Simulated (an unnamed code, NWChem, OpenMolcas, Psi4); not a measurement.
# The cost of calculations on GaHOCl

GaHOCl has 4 atoms, and is taken here with a charge of −1 and with spin multiplicity 1. A run at the CCSD(T)/def2-SVPD level (96 basis functions) finished in 29 s in the unnamed code, on 1 thread of an Arm Neoverse V2.

Neighbour distances: Ga–Cl 2.13 Å, Ga–O 1.80 Å, Ga–H 1.54 Å. Single points, computed with the unnamed code. Settings: def2-SVPD (96 functions). Hardware for each run: 1 thread of an Arm Neoverse V2.

| Method | Energy (hartree) | Correlation energy (hartree) | HOMO–LUMO gap (eV) | Wall time | Notes |
| --- | --- | --- | --- | --- | --- |
| PBE | −2459.98057 | – | 2.84 | 6.0 s |  |
| revPBE | −2460.28878 | – | 2.80 | 6.6 s |  |
| r²SCAN | −2460.46220 | – | 3.30 | 14 s |  |
| HF | −2457.80354 | – | 9.22 | 2.8 s |  |
| B3LYP | −2460.59905 | – | 4.32 | 8.4 s |  |
| HSE06 | −2460.03341 | – | 4.04 | 8.7 s |  |
| ωB97M-V | −2460.38757 | – | 7.71 | 69 s |  |
| B2PLYP | −2459.96737 | – | – | 12 s | 15 frozen orbitals |
| MP2 | −2458.40083 | −0.59730 | – | 3.9 s | 15 frozen orbitals |
| RPA@PBE | −2458.63001 | −0.88011 | – | 13 s | 15 frozen orbitals |
| CCSD(T) | −2458.41986 | −0.61633 | – | 29 s | 15 frozen orbitals |

At the same numerical settings on the same kind of machine, ωB97M-V took about 11 times as long as PBE, B2PLYP about 2.0 times and RPA@PBE about 2.1 times. No ratio to PBE is drawn for MP2 or CCSD(T), since the runs differ in settings. The highest filled level lies above zero in at least one run, where the extra charge is then held only by the finite basis. MP2 gives 97 % of the correlation energy of CCSD(T).

The geometry is the same as above. Single points, run with Psi4 1.11. Settings: def2-SVPD (96 functions).

| Method | Energy (hartree) | Correlation energy (hartree) | HOMO–LUMO gap (eV) | Hardware | Notes |
| --- | --- | --- | --- | --- | --- |
| PBE | −2459.98057 | – | 2.84 | 1 thread, Intel Xeon Platinum 8259CL (Cascade Lake) |  |
| r²SCAN | −2460.46204 | – | 3.30 | 1 thread, Intel Xeon Platinum 8259CL (Cascade Lake) | also forces |
| HF | −2457.80354 | – | 9.22 | 1 thread, Intel Xeon Platinum 8259CL (Cascade Lake) | also forces |
| HSE06 | −2460.06794 | – | 4.06 | 1 thread, AMD EPYC 7R43 (Zen 3) | also forces |
| B2PLYP | −2459.96740 | – | – | 1 thread, Intel Xeon at 2.6 GHz (Ice Lake) | 15 frozen orbitals; density fitting for correlation |
| MP2 | −2458.40083 | −0.59730 | – | 1 thread, Intel Xeon Platinum 8259CL (Cascade Lake) | 15 frozen orbitals |
| MP3 | −2458.37417 | −0.57064 | – | 1 thread, AMD EPYC 7R43 (Zen 3) | 15 frozen orbitals |
| CCSD | −2458.39620 | −0.59266 | – | 1 thread, Intel Xeon Platinum 8259CL (Cascade Lake) | 15 frozen orbitals |

The highest filled level lies above zero in at least one run, where the extra charge is then held only by the finite basis. MP2 gives 101 % of the correlation energy of CCSD.

The geometry is the same as above. Single points, run with OpenMolcas 26.06. Settings: def2-SVPD (96 functions). Each run used 1 thread of an Intel Xeon at 2.5 GHz (Skylake/Cascade Lake).

| Method | Energy (hartree) | Correlation energy (hartree) | HOMO–LUMO gap (eV) | Notes |
| --- | --- | --- | --- | --- |
| PBE | −2459.98058 | – | 2.84 |  |
| r²SCAN | −2460.46211 | – | 3.30 |  |
| HF | −2457.80354 | – | 9.22 |  |
| B3LYP | −2460.59905 | – | 4.32 |  |
| B2PLYP | −2459.96737 | – | – | 15 frozen orbitals |
| MP2 | −2458.40083 | −0.59730 | – | 15 frozen orbitals |

The highest filled level lies above zero in at least one run, where the extra charge is then held only by the finite basis.

The geometry is the same as above. Single points, computed with NWChem 7.3.0. Settings: def2-SVPD (96 functions). Each run used 1 thread of an AMD EPYC 9R45 (Zen 5).

| Method | Energy (hartree) | Correlation energy (hartree) | HOMO–LUMO gap (eV) | Notes |
| --- | --- | --- | --- | --- |
| PBE | −2459.98057 | – | – |  |
| HF | −2457.80354 | – | – |  |
| PBE0 | −2460.04485 | – | 4.74 |  |
| MP2 | −2458.40083 | −0.59730 | – | 15 frozen orbitals |
| CCSD(T) | −2458.41986 | −0.61633 | – | 15 frozen orbitals |

MP2 gives 97 % of the correlation energy of CCSD(T).

The CCSD(T) (unnamed code) run was launched with `dft run input.yaml --threads 1 --pin off --max-ram 3480MiB --events-out events.jsonl --progress --plain --runs-dir runs`.

Times are wall-clock times, each measured once on a shared host, where other jobs can slow it. The times of the unnamed code are those of a development build of December 2026. Unless noted, its times include a search for a lower state from other starts. The results hold for the settings shown, and need not be converged.
